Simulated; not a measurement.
# The cost of calculations on La8Al8O23

The system is a supercell of composition La8Al8O23 with a charge of +2 per cell. A run at the PBE0 level (39 atoms, 1×1×1 k mesh) finished in 26 s, on 8 threads of an Arm Neoverse V1. Every run below took under a minute.

Cell: 39 atoms, edges of 5.395, 10.789 and 10.789 Å, angles of 60.2°, 11.44 Å³ per atom. Single point with forces, computed with an electronic-structure code. Settings: plane waves to 420 eV with PAW (an earlier set); a 1×1×1 k mesh; no spin polarisation. PBE0 took 26 s on 8 threads of an Arm Neoverse V1. Result: gap 5.08 eV, largest force 0.247 eV/Å.

Starting cell: 39 atoms, edges of 5.395, 10.789 and 10.789 Å, angles of 60.2°, 11.44 Å³ per atom. Its atoms' positions may differ from those above. Relaxation of the atoms, computed with an electronic-structure code. Settings: plane waves to 420 eV with PAW (an earlier set); a 1×1×1 k mesh; no spin polarisation. PBE took 11 s on 8 threads of an Arm Neoverse V1. Result: gap 2.95 eV.

The PBE0 run was launched with `dft run input.yaml --threads 8 --pin off --max-ram 18841MiB --backend cpu --events-out ev --progress --plain --runs-dir out`.

Times are wall-clock times, each measured once on a host shared with other jobs, which makes it rough. The times of the program are those of a development build of December 2026. Gaps lie between the cell's highest filled and lowest empty level on the k mesh. The 1×1×1 mesh is coarse, and a denser one would cost more. Results belong to these settings; their convergence is not shown here.
